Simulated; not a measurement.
# Timings for LiLa15O24: PBE, HSE06 and more

The system is a supercell of composition LiLa15O24. A run at the HSE06 level (40 atoms, 1×1×1 shifted k mesh) finished in 29 min, on 8 threads of an Intel Xeon at 2.7 GHz, building on an earlier run.

Cell: 40 atoms, edges of 7.881, 7.881 and 12.376 Å, angles of 90°, 90° and 120°, 16.64 Å³ per atom. Single points with forces, computed with an electronic-structure code. Settings: a 1×1×1 shifted k mesh; spin-polarised; total moment held. Each run used 8 threads of an Intel Xeon at 2.7 GHz.

| Method | Basis | Gap (eV) | Largest force (eV/Å) | Net moment (μB) | Wall time | Notes |
| --- | --- | --- | --- | --- | --- | --- |
| PBE | PAW (an earlier set), 550 eV | 0.06 | 0.032 | 2.00 | 34 s |  |
| r²SCAN | PAW (an earlier set), 500 eV | 0.10 | 0.216 | 2.00 | 44 s |  |
| HSE06 | PAW (an earlier set), 420 eV | 0.49 | 1.264 | 2.00 | 29 min | started from an earlier run; also populations, field gradients and analysis of states |

No ratio to PBE is drawn for r²SCAN or HSE06, since the runs differ in settings. At one k point in this cell, the results of HSE06 may be off.

The HSE06 run was launched with `dft run input.yaml --threads 8 --pin off --max-ram 19783MiB --backend cpu --events-out ev --progress --plain --runs-dir out`.

Times are wall-clock times, each measured once on a host shared with other jobs, which makes it rough. The times of the program are those of a development build of December 2026. With spin, its times can include a search for a lower state. Gaps lie between the cell's highest filled and lowest empty level on the k mesh. The 1×1×1 mesh is coarse, and a denser one would cost more. The results hold for the settings shown, and need not be converged.
